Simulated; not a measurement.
# How long does r²SCAN take for AlBPN?

AlBPN (SMILES [Al+]1[B-]2=P[N]12) has 4 atoms, and is taken here as neutral and with spin multiplicity 3, which need not be its ground state. A run at the r²SCAN-D4/def2-SVP level (64 basis functions) needed 1.9 s, on 2 threads of an Arm Neoverse V1. Every run below took under ten seconds.

Neighbour distances include: P–N 1.75 Å, Al–N 1.80 Å, B–P 1.83 Å, Al–B 2.14 Å. Single points, run with an electronic-structure code. Settings: unrestricted. Each one ran with 2 threads of an Arm Neoverse V1.

| Method | Basis | Energy (hartree) | Wall time | Notes |
| --- | --- | --- | --- | --- |
| r²SCAN-D4 | def2-SVP (64 functions) | −662.95370 | 1.9 s | no search from other starts |
| HF | STO-3G (28 functions) | −653.92057 | 0.22 s |  |

No cost ratio is given, since the runs differ in settings.

The r²SCAN-D4/def2-SVP run was launched with `dft run input.yaml --threads 2 --pin off --max-ram 4350MiB --events-out events.jsonl --progress --plain --runs-dir runs`.

Times are wall-clock times, each measured once on a shared host, where other jobs can slow it. The program was a development build of December 2026, and later builds may differ in speed. Unless noted, its times include a search for a lower state from other starts. The results hold for the settings shown, and need not be converged.
